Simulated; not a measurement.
# The cost of calculations on Li13Si4

The system is a periodic cell of composition Li13Si4. A relaxation of cell and atoms at the r²SCAN level (34 atoms, 4×4×8 k mesh) needed 7.3 min, on 4 threads of an Arm Neoverse V1.

Starting cell: 34 atoms, space group Pbam, edges of 7.904, 15.009 and 4.414 Å, angles of 90°, 15.40 Å³ per atom. Relaxations of cell and atoms, computed with an electronic-structure code. Settings: no spin polarisation.

| Method | Basis | k mesh | Relaxed volume (Å³/atom) | Gap (eV) | Wall time | Hardware |
| --- | --- | --- | --- | --- | --- | --- |
| PBE | PAW, 420 eV | 6×4×8 | 15.49 | none | 28 min | 1 thread, Arm Neoverse V1 |
| r²SCAN | PAW, 500 eV | 4×4×8 | 15.59 | none | 7.3 min | 4 threads, Arm Neoverse V1 |

No ratio is drawn from the two times, since the runs differ in hardware and settings.

The r²SCAN run was launched with `dft run input.yaml --threads 4 --pin off --max-ram 8192MiB --backend cpu --events-out ev --progress --plain --runs-dir out`.

Times are wall-clock times, each measured once on a shared host, where other jobs can slow it. The times of the program are those of a development build of December 2026. The results hold for the settings shown, and need not be converged.
